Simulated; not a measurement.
# MoGe2 at 2 levels of theory: results, times and hardware

The system is a crystal of composition MoGe2. A run at the r²SCAN level (6 atoms, 8×8×8 k mesh) finished in 53 s, on 1 thread of an Intel Xeon Platinum 8259CL (Cascade Lake). Every run below took under five minutes.

Cell: 6 atoms, space group Fddd, edges of 6.199, 5.087 and 4.926 Å, angles of 76.5°, 52.9° and 50.6°, 15.48 Å³ per atom. Single points with forces and stress, computed with an electronic-structure code. Settings: an 8×8×8 k mesh; no spin polarisation. Each run used 1 thread of an Intel Xeon Platinum 8259CL (Cascade Lake).
- PBE (plane waves to 420 eV with PAW; also bands on a path, DOS, Bader charges, populations and fields on a grid): 2.5 min; no gap, pressure 0.0 GPa, largest force 0.003 eV/Å
- r²SCAN (plane waves to 500 eV with PAW): 53 s; no gap, pressure −3.8 GPa, largest force 0.031 eV/Å

No cost ratio is given, since the runs differ in settings.

The r²SCAN run was launched with `dft run input.yaml --threads 1 --pin off --max-ram 2560MiB --backend cpu --events-out ev --progress --plain --runs-dir out`.

Times are wall-clock times, each measured once on a shared host, where other jobs can slow it. The program was a development build of December 2026, and later builds may differ in speed. Results belong to these settings; their convergence is not shown here.
